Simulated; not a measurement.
# How long does HSE06 take for MoAl31P32?

The system is a supercell of composition MoAl31P32 with a charge of +2 per cell. A run at the HSE06 level (64 atoms, 1×1×1 shifted k mesh) took 25 s, on one NVIDIA GB200 GPU and 8 threads of an Arm Neoverse V2. Every run below took under a minute.

Cell: 64 atoms, edges of 10.940 Å, angles of 90°, 20.46 Å³ per atom. Single point with forces, populations and analysis of states, computed with an electronic-structure code. Settings: plane waves to 420 eV with PAW; a 1×1×1 shifted k mesh; spin-polarised; symmetry off. HSE06 took 25 s on one NVIDIA GB200 GPU and 8 threads of an Arm Neoverse V2. Result: largest force 0.219 eV/Å.

At one k point in this cell, the results of HSE06 may be off.

Starting cell: 64 atoms, edges of 10.940 Å, angles of 90°, 20.46 Å³ per atom. Its atoms' positions may differ from those above. Relaxation of the atoms, computed with an electronic-structure code. Further output: populations. Settings: plane waves to 420 eV with PAW; a 1×1×1 shifted k mesh; spin-polarised; symmetry off. PBEsol took 7.6 s on one NVIDIA GB200 GPU and 8 threads of an Arm Neoverse V2. Result: gap 0.05 eV, net moment 1.00 μB.

The HSE06 run was launched with `dft run in.yaml --threads 8 --pin off --max-ram 118750MiB --runs-dir r --events-out ev --progress --plain --backend cuda --devices 0, --max-vram 170GiB`.

Times are wall-clock times, each measured once on a host shared with other jobs, which makes it rough. Other jobs may have used the GPU too. The program was a development build of December 2026, and later builds may differ in speed. With spin, its times can include a search for a lower state. Gaps lie between the cell's highest filled and lowest empty level on the k mesh. The results hold for the settings shown, and need not be converged.
